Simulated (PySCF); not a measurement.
# What B97-D and PBE0 cost for C3H8O2Si

C3H8O2Si (SMILES COC[SiH2]C=O) has 14 atoms, and is taken here as neutral and with spin multiplicity 1. A TDDFT calculation at the PBE0/def2-SVPD level (194 basis functions) finished in 38 s in PySCF, on 1 thread of an Arm Neoverse N1.

Neighbour distances: Si–C 1.90 to 1.93 Å, C–O 1.20 to 1.42 Å, Si–H 1.46 Å, C–H 1.09 to 1.11 Å. TDDFT calculations with polarisability, run with PySCF 2.14.0 (with in-house routines). Settings: def2-SVPD (194 functions); density fitting. Each run used 1 thread of an Arm Neoverse N1.
- B97-D (3 singlets and 2 triplets; Tamm–Dancoff; also fields on a grid): 48 s; lowest singlet excitation 3.25 eV, HOMO–LUMO gap 2.98 eV
- PBE0 (6 singlets and 2 triplets): 38 s; lowest singlet excitation 3.23 eV, HOMO–LUMO gap 5.47 eV

No ratio is drawn from the two times, since the runs differ in settings.

Times are wall-clock times, each measured once on a host shared with other jobs, which makes it rough. Results belong to these settings; their convergence is not shown here.
